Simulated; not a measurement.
Timings for BSiHCl2F2: HF and r²SCAN

BSiHCl2F2 (SMILES F[SiH](F)B(Cl)Cl) has 7 atoms, and is taken here as neutral and with spin multiplicity 1. A run at the r²SCAN-D4/def2-SVP level (101 basis functions) took 1.7 s, on 1 thread of an Intel Xeon 6975P-C (Granite Rapids). Every run below took under ten seconds.

Neighbour distances: Si–F 1.61 Å, B–Cl 1.72 Å, B–Si 1.99 Å, Si–H 1.45 Å. Single points, computed with an electronic-structure code. Each one ran with 1 thread of an Intel Xeon 6975P-C (Granite Rapids).

Method     Basis                     Energy (hartree)  HOMO–LUMO gap (eV)  Wall time  Notes
r²SCAN-D4  def2-SVP (101 functions)  −1434.48255       4.42                1.7 s      no search from other starts
HF         STO-3G (43 functions)     −1415.90703       –                   0.22 s

No cost ratio is given, since the runs differ in settings.

The r²SCAN-D4/def2-SVP run was launched with:
    dft run input.yaml --threads 1 --pin off --max-ram 2610MiB --events-out events.jsonl --progress --plain --runs-dir runs

Each time is the wall time of a single run on a shared host, where other jobs can slow it. The times of the program are those of a development build of December 2026. Unless noted, its times include a search for a lower state from other starts. The results hold for the settings shown, and need not be converged.
